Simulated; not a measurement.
What PBE and CCSD(T) cost for CH3FSi

CH3FSi has 6 atoms, and is taken here as neutral and with spin multiplicity 1. A run at the CCSD(T)/def2-TZVPP level (146 basis functions) finished in 11 s, on 2 threads of an Arm Neoverse V2. Every run below took under a minute.

Neighbour distances: Si–C 1.90 Å, C–F 1.39 Å, Si–H 1.52 Å, C–H 1.10 Å. Single points, run with an electronic-structure code. Settings: def2-TZVPP (146 functions). Each run used 2 threads of an Arm Neoverse V2.

Method     Energy (hartree)  Correlation energy (hartree)  HOMO–LUMO gap (eV)  Wall time  Notes
PBE-D4     −428.93277        –                             –                   1.0 s
r²SCAN-D4  −429.12982        –                             –                   2.0 s
B3LYP-D4   −429.25969        –                             –                   1.1 s
PBE0-D4    −428.96206        –                             3.92                1.1 s
ωB97M-V    −429.16236        –                             –                   3.7 s
CCSD(T)    −428.54314        −0.57288                      –                   11 s       7 frozen orbitals

On like hardware and at like settings, r²SCAN-D4 took about 2.0 times as long as PBE-D4, ωB97M-V about 3.7 times and CCSD(T) about 11 times.

The CCSD(T) run was launched with:
    dft run in.yaml --threads 2 --pin off --events-out ev --progress --plain --max-ram 4352MiB

Each time is the wall time of a single run on a host shared with other jobs, which makes it rough. The program was a development build of December 2026, and later builds may differ in speed. Unless noted, its times include a search for a lower state from other starts. The results hold for the settings shown, and need not be converged.
